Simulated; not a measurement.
# AlN2H6OF: results and run times by method

AlN2H6OF has 11 atoms, and is taken here as neutral and with spin multiplicity 1. A geometry optimisation at the r²SCANh-D4/def2-SVP level (104 basis functions) needed 31 s, on 4 threads of an Arm Neoverse V2. Every run below took under a minute.

Neighbour distances at the start: Al–F 1.69 Å, Al–N 1.76 to 1.77 Å, O–H 0.97 to 0.98 Å, N–H 1.01 Å. No bond of normal length joins AlN2H4F and H2O, which come within 2.12 Å. Geometry optimisation, run with an electronic-structure code. Settings: def2-SVP (104 functions). r²SCANh-D4 took 31 s on 4 threads of an Arm Neoverse V2. Result: energy −530.30964 hartree, dipole 2.19 D.

Neighbour distances at the start: Al–F 1.74 Å, Al–N 1.76 to 1.77 Å, O–H 0.97 Å, N–H 1.01 to 1.02 Å. No bond of normal length joins AlN2H4F and H2O, which come within 2.18 Å. Geometry optimisation, computed with an electronic-structure code. Settings: def2-SVP (104 functions). r²SCAN-D4 took 50 s on 4 threads of an Arm Neoverse N1. Result: energy −530.32640 hartree, dipole 2.08 D.

The r²SCANh-D4 run was launched with `dft run input.yaml --threads 4 --pin off --max-ram 5120MiB --backend cpu --events-out ev --progress --plain --runs-dir out`.

Each time is the wall time of a single run on a host shared with other jobs, which makes it rough. The times of the program are those of a development build of December 2026. Unless noted, its times include a search for a lower state from other starts. The results hold for the settings shown, and need not be converged.
